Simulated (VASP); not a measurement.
MgRh2Cu2SnSb at 2 levels of theory: results, times and hardware

The system is an interface cell of composition MgRh2Cu2SnSb. A run at the r²SCAN level (7 atoms, 5×5×3 shifted k mesh) needed 28 min in VASP, with 1 MPI rank on an AMD EPYC (Zen 5).

Cell: 7 atoms, edges of 4.386, 4.336 and 7.774 Å, angles of 91.1°, 89.7° and 59.4°. Single points with forces, stress and populations, computed with VASP 6.6.1. Settings: a 5×5×3 shifted k mesh; spin-polarised.

Method  Basis                                  Gap (eV)  Largest force (eV/Å)  Wall time  Hardware                      Notes
PBE     PAW (Cu, Mg, Rh_pv, Sb, Sn_d), 520 eV  none      9.175                 8.7 min    1 MPI rank, Intel Xeon        also fields on a grid
r²SCAN  PAW (Cu, Mg, Rh_pv, Sb, Sn_d), 580 eV  none      9.115                 28 min     1 MPI rank, AMD EPYC (Zen 5)

No ratio is drawn from the two times, since the runs differ in hardware and settings. The forces show that the atoms are well away from equilibrium. The time of r²SCAN includes a first step with PBE, which took 9.2 min.

Each step of the r²SCAN run was launched with:
    mpirun -np 1 vasp_std > vasp.out

Times are wall-clock times, each measured once on a shared host, where other jobs can slow it. The results hold for the settings shown, and need not be converged.
